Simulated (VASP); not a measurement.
Timings for SiO2: PBEsol and r²SCAN

The system is a periodic cell of composition SiO2 with a charge of +1 per cell. A run at the r²SCAN level (9 atoms, 6×6×4 k mesh) finished in 8.0 min in VASP, with 1 MPI rank on an Intel Xeon. Every run below took under ten minutes.

Cell: 9 atoms, edges of 5.086, 5.086 and 5.628 Å, angles of 90°, 90° and 120°, 14.01 Å³ per atom. Single point with forces and stress, computed with VASP 6.6.1. Settings: plane waves to 660 eV with PAW (O, Si); a 6×6×4 k mesh; no spin polarisation. r²SCAN took 8.0 min with 1 MPI rank on an Intel Xeon. Result: no gap, largest force 0.014 eV/Å.

The time of r²SCAN includes a first step with PBE, which took 1.8 min.

Another cell: 9 atoms, space group P3_221, edges of 5.080, 5.080 and 5.559 Å, angles of 90°, 90° and 120°, 13.80 Å³ per atom. Single point with forces and stress, computed with VASP 6.6.1. Settings: plane waves to 600 eV with PAW (O, Si); a 6×6×4 k mesh; no spin polarisation. PBEsol took 2.4 min with 1 MPI rank on an Intel Xeon 6975P-C (Granite Rapids). Result: no gap, largest force 0.107 eV/Å.

Each step of the r²SCAN run was launched with:
    mpirun -np 1 vasp_std > vasp.out

Each time is the wall time of a single run on a shared host, where other jobs can slow it. The results hold for the settings shown, and need not be converged.
